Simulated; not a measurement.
# How long does PBE0 take for SnI2F2?

SnI2F2 (SMILES [F][Sn]([F])([I])[I]) has 5 atoms, and is taken here as neutral and with spin multiplicity 3, which need not be its ground state. A run at the PBE0/def2-TZVPD level (254 basis functions) finished in 2.5 min, on 2 threads of an Arm Neoverse V2.

Neighbour distances: Sn–I 2.64 Å, Sn–F 1.92 Å. Single point, run with an electronic-structure code. Settings: def2-TZVPD (254 functions); unrestricted; core potential. PBE0 took 2.5 min on 2 threads of an Arm Neoverse V2. Result: energy −1009.37794 hartree.

Another geometry was used too. Neighbour distances: Sn–I 2.63 Å, Sn–F 1.90 Å. Single point with forces, computed with an electronic-structure code. Settings: def2-SVP (106 functions); unrestricted; core potential. wPBEh took 23 s on 4 threads of an Arm Neoverse V2. Result: energy −1009.09457 hartree, dipole 3.61 D.

The PBE0/def2-TZVPD run was launched with `dft run input.yaml --threads 2 --pin off --max-ram 5220MiB --events-out events.jsonl --progress --plain --runs-dir runs`.

Each time is the wall time of a single run on a host shared with other jobs, which makes it rough. The times of the program are those of a development build of December 2026. Unless noted, its times include a search for a lower state from other starts. Results belong to these settings; their convergence is not shown here.
